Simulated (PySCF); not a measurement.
# Timings for Ge5H10S5: mPW1PW91 and B3LYP

Ge5H10S5 (SMILES [S]1[GeH2][S][GeH2][S][GeH2][S][GeH2][S][GeH2]1) has 20 atoms, and is taken here as neutral and with spin multiplicity 1. A run at the B3LYP/def2-SVP level (300 basis functions) took 67 s in PySCF, on 1 thread of an Intel Xeon 6975P-C (Granite Rapids). Every run below took under five minutes.

Neighbour distances: Ge–S 2.22 to 2.23 Å, Ge–H 1.52 Å. NMR calculation with field gradients, run with PySCF 2.14.0 (with in-house routines). Settings: 6-31G* (270 functions); density fitting. mPW1PW91 took 2.5 min on 1 thread of an Intel Xeon 6975P-C (Granite Rapids). Result: mean H shielding 26.42 ppm, HOMO–LUMO gap 6.46 eV.

The geometry is the same as above. Single point, computed with PySCF 2.14.0 (with in-house routines). Settings: def2-SVP (300 functions); density fitting. B3LYP took 67 s on 1 thread of an Intel Xeon 6975P-C (Granite Rapids). Result: energy −12380.59713 hartree, HOMO–LUMO gap 6.12 eV, dipole 1.49 D.

Each time is the wall time of a single run on a host shared with other jobs, which makes it rough. The results hold for the settings shown, and need not be converged.
